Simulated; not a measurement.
How long does r²SCAN take for CH6AlGaSn?

CH6AlGaSn has 10 atoms, and is taken here as neutral and with spin multiplicity 1. A run at the r²SCAN-D4/def2-SVP level (120 basis functions) needed 3.6 s, on 2 threads of an Arm Neoverse V1. Every run below took under ten seconds.

Neighbour distances include: Ga–Sn 2.85 Å, Al–Sn 2.65 Å, Al–C 1.99 Å, Sn–H 1.91 to 1.98 Å. Single points, computed with an electronic-structure code. Each one ran with 2 threads of an Arm Neoverse V1.

Method     Basis                     Energy (hartree)  Wall time  Notes
r²SCAN-D4  def2-SVP (120 functions)  −2422.93235       3.6 s      no search from other starts; core potential
HF         STO-3G (65 functions)     −8143.92781       5.4 s

No cost ratio is given, since the runs differ in settings.

The r²SCAN-D4/def2-SVP run was launched with:
    dft run input.yaml --threads 2 --pin off --max-ram 4350MiB --events-out events.jsonl --progress --plain --runs-dir runs

Each time is the wall time of a single run on a host shared with other jobs, which makes it rough. The times of the program are those of a development build of December 2026. Unless noted, its times include a search for a lower state from other starts. The results hold for the settings shown, and need not be converged.
